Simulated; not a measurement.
# In25Al23N48: results and run times by method

The system is a periodic cell of composition In25Al23N48. A run at the HSE06 level (96 atoms, 1×1×1 k mesh) finished in 33 s, on one NVIDIA GB300 GPU and 8 threads of an Arm Neoverse V2.

Cell: 96 atoms, space group P1, edges of 9.977, 11.517 and 10.761 Å, angles of 90°, 12.88 Å³ per atom. Single points with forces, populations and analysis of states, run with an electronic-structure code. Settings: a 1×1×1 k mesh; no spin polarisation. Each one ran with one NVIDIA GB300 GPU and 8 threads of an Arm Neoverse V2.

| Method | Basis | Gap (eV) | Largest force (eV/Å) | Wall time |
| --- | --- | --- | --- | --- |
| PBE | PAW, 420 eV | 1.17 | 0.230 | 3.1 s |
| r²SCAN | PAW, 500 eV | 1.54 | 0.203 | 5.3 s |
| HSE06 | PAW, 420 eV | 2.33 | 0.215 | 33 s |

No ratio to PBE is drawn for r²SCAN or HSE06, because of different settings or a GPU on a shared host. The gap is 1.16 eV wider with HSE06 than with PBE.

The HSE06 run was launched with `dft run in.yaml --threads 8 --pin off --max-ram 118750MiB --runs-dir r --events-out ev --progress --plain --backend cuda --devices 0,`.

Each time is the wall time of a single run on a host shared with other jobs, which makes it rough. Other jobs may have used the GPU too. The times of the program are those of a development build of December 2026. Gaps are read on the k mesh, which can miss the band edges. The results hold for the settings shown, and need not be converged.
